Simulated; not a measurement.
# How long does PBE0 take for Al7As7?

Al7As7 has 14 atoms, and is taken here as neutral and with spin multiplicity 3, which need not be its ground state. A run at the PBE0-D4/def2-TZVP level (595 basis functions) took 31 s, on one NVIDIA H100 GPU and 2 threads of an AMD EPYC 7R13 (Zen 3). Every run below took under a minute.

Neighbour distances: Al–As 2.33 to 2.79 Å, Al–Al 2.68 to 3.00 Å. Single points, computed with an electronic-structure code. Settings: def2-TZVP (595 functions); unrestricted; no search from other starts; density fitting. Each one ran with one NVIDIA H100 GPU and 2 threads of an AMD EPYC 7R13 (Zen 3).

| Method | Energy (hartree) | Wall time | Notes |
| --- | --- | --- | --- |
| PBE-D4 | −17345.48679 | 31 s | started from an earlier run |
| PBE0-D4 | −17346.06667 | 31 s |  |

No ratio is drawn from the two times, since the runs differ in settings. A busy host probably lengthened the runs of PBE-D4 and PBE0-D4.

The PBE0-D4 run was launched with `dft run in.yaml --threads 2 --pin off --events-out ev --progress --plain --max-ram 32768MiB --backend cuda --devices 0, --max-vram 18GiB`.

Times are wall-clock times, each measured once on a host shared with other jobs, which makes it rough. Other jobs may have used the GPU too. The times of the program are those of a development build of December 2026. Results belong to these settings; their convergence is not shown here.
